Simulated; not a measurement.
# Timings for Si3H7OF: HF and BHLYP

Si3H7OF has 12 atoms, and is taken here with a charge of +1 and with spin multiplicity 2. A run at the BHLYP-D3(BJ)/ANO-RCC-VTZP level (260 basis functions) finished in 19 s, on 4 threads of an Arm Neoverse V1. Every run below took under a minute.

Neighbour distances: Si–Si 2.35 Å, Si–F 1.60 Å, Si–O 1.62 to 1.64 Å, Si–H 1.48 to 1.49 Å. Single points, run with an electronic-structure code. Settings: unrestricted. Each one ran with 4 threads of an Arm Neoverse V1.

| Method | Basis | Energy (hartree) | Wall time | Notes |
| --- | --- | --- | --- | --- |
| HF | aug-pcseg-2 (403 functions) | −1045.07973 | 6.0 s | no search from other starts; density fitting; also forces |
| BHLYP-D3(BJ) | ANO-RCC-VTZP (260 functions) | −1049.55689 | 19 s |  |

No cost ratio is given, since the runs differ in settings.

The BHLYP-D3(BJ)/ANO-RCC-VTZP run was launched with `dft run in.yaml --threads 4 --pin off --events-out ev --progress --plain --max-ram 10444MiB`.

Times are wall-clock times, each measured once on a shared host, where other jobs can slow it. The times of the program are those of a development build of December 2026. Unless noted, its times include a search for a lower state from other starts. The results hold for the settings shown, and need not be converged.
